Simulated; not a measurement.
# How long does B3LYP take for CaSi7O16?

The system is a supercell of composition CaSi7O16 with a charge of −1 per cell. A run at the B3LYP level (24 atoms, 1×1×1 shifted k mesh) took 58 s, on 8 threads of an Arm Neoverse V2, building on an earlier run. Every run below took under a minute.

Cell: 24 atoms, edges of 8.726, 8.726 and 7.186 Å, angles of 65.7°, 65.7° and 48.6°, 15.27 Å³ per atom. Single points with forces, computed with an electronic-structure code. Settings: a 1×1×1 shifted k mesh; spin-polarised; total moment held. Each one ran with 8 threads of an Arm Neoverse V2.
- LDA (plane waves to 420 eV with PAW (an earlier set)): 4.4 s; gap 0.05 eV, largest force 0.542 eV/Å, net moment 1.00 μB
- PBE (plane waves to 550 eV with PAW (an earlier set)): 6.3 s; gap 0.07 eV, largest force 0.023 eV/Å, net moment 1.00 μB
- r²SCAN (plane waves to 500 eV with PAW (an earlier set)): 8.9 s; gap 0.12 eV, largest force 0.510 eV/Å, net moment 1.00 μB

No ratio to PBE is drawn for r²SCAN, since the runs differ in settings.

Cell: 24 atoms, edges of 8.726, 8.726 and 7.186 Å, angles of 65.7°, 65.7° and 48.6°, 15.27 Å³ per atom. Its atoms' positions may differ from those above. Single points with forces, run with an electronic-structure code. Settings: plane waves to 420 eV with PAW (an earlier set); a 1×1×1 shifted k mesh; spin-polarised; total moment held. Hardware for each run: 8 threads of an Arm Neoverse V2.
- PBE: 5.4 s; gap 0.03 eV, largest force 17.260 eV/Å, net moment 1.00 μB
- B3LYP (started from an earlier run): 58 s; gap 1.54 eV, largest force 18.521 eV/Å, net moment 1.00 μB

No ratio is drawn from the two times, since the runs differ in settings. From PBE to B3LYP the gap goes from 0.03 to 1.54 eV. At one k point in this cell, the results of B3LYP may be off. The forces show that the atoms are well away from equilibrium.

The B3LYP run was launched with `dft run input.yaml --threads 8 --pin off --max-ram 19783MiB --backend cpu --events-out ev --progress --plain --runs-dir out`.

Times are wall-clock times, each measured once on a host shared with other jobs, which makes it rough. The program was a development build of December 2026, and later builds may differ in speed. With spin, its times can include a search for a lower state. Gaps lie between the cell's highest filled and lowest empty level on the k mesh. The 1×1×1 mesh is coarse, and a denser one would cost more. Results belong to these settings; their convergence is not shown here.
